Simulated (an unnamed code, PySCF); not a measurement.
C4H3ClN2: results and run times by method

C4H3ClN2 (SMILES Clc1cnccn1) has 10 atoms, and is taken here as neutral and with spin multiplicity 1. A run at the MP2/def2-TZVPP level (270 basis functions) finished in 11 s in the unnamed code, on 2 threads of an Intel Xeon at 2.7 GHz.

Neighbour distances: C–Cl 1.72 Å, C–N 1.31 to 1.33 Å, C–C 1.38 to 1.39 Å, C–H 1.08 to 1.09 Å. NMR calculations, run with PySCF 2.14.0 (with in-house routines). Settings: pcSseg-2 (301 functions); density fitting. Each run used 1 thread of an AMD EPYC 9R45 (Zen 5).

Method   Mean C shielding (ppm)  Mean H shielding (ppm)  HOMO–LUMO gap (eV)  Notes
KT3      37.2                    23.25                   3.72
B97-2    30.9                    23.00                   5.59
PBE0     28.6                    22.82                   5.91                also field gradients
ωB97X-D  27.5                    22.90                   9.56

Another geometry was used too. Neighbour distances: C–Cl 1.74 Å, C–N 1.32 to 1.34 Å, C–C 1.40 to 1.41 Å, C–H 1.09 to 1.10 Å. Single points, run with the unnamed code. Hardware for each run: 2 threads of an Intel Xeon at 2.7 GHz.

Method   Basis                       Energy (hartree)  Correlation energy (hartree)  Wall time  Notes
MP2      def2-TZVPP (270 functions)  −722.90516        −1.20158                      11 s       11 frozen orbitals
CCSD(T)  def2-SVP (117 functions)    −722.28810        −1.03962                      15 s       11 frozen orbitals

No cost ratio is given, since the runs differ in settings.

Another geometry was used too. Neighbour distances: C–Cl 1.72 Å, C–N 1.32 to 1.33 Å, C–C 1.39 to 1.40 Å, C–H 1.08 Å. Single point, run with the unnamed code. Settings: def2-SVP (117 functions); no search from other starts. r²SCAN-D4 took 2.0 s on 2 threads of an Intel Xeon at 2.7 GHz. Result: energy −723.40268 hartree.

The MP2/def2-TZVPP run was launched with:
    dft run input.yaml --threads 2 --pin off --max-ram 4350MiB --events-out events.jsonl --progress --plain --runs-dir runs

Each time is the wall time of a single run on a host shared with other jobs, which makes it rough. The unnamed code was a development build of December 2026, and later builds may differ in speed. Unless noted, its times include a search for a lower state from other starts. The results hold for the settings shown, and need not be converged.
